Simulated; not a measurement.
What PBE and r²SCAN cost for BeCo3

The system is a crystal of composition BeCo3. A run at the r²SCAN level (4 atoms, 14×14×14 k mesh) finished in 30 s, on 1 thread of an Intel Xeon at 2.3 GHz. Every run below took under a minute.

Cell: 4 atoms, space group Fm-3m, edges of 3.851 Å, angles of 60°, 10.10 Å³ per atom. Single points with forces and stress, run with an electronic-structure code. Settings: a 14×14×14 k mesh; no spin polarisation. Each one ran with 1 thread of an Intel Xeon at 2.3 GHz.

Method  Basis        Gap (eV)  Pressure (GPa)  Wall time  Notes
PBE     PAW, 420 eV  none      −5.9            4.8 s
r²SCAN  PAW, 500 eV  none      −12.8           30 s       also fields on a grid

No cost ratio is given, since the runs differ in settings. A busy host probably lengthened the run of r²SCAN.

The r²SCAN run was launched with:
    dft run input.yaml --threads 1 --pin off --max-ram 3072MiB --backend cpu --events-out ev --progress --plain --runs-dir out

Times are wall-clock times, each measured once on a host shared with other jobs, which makes it rough. The times of the program are those of a development build of December 2026. Results belong to these settings; their convergence is not shown here.
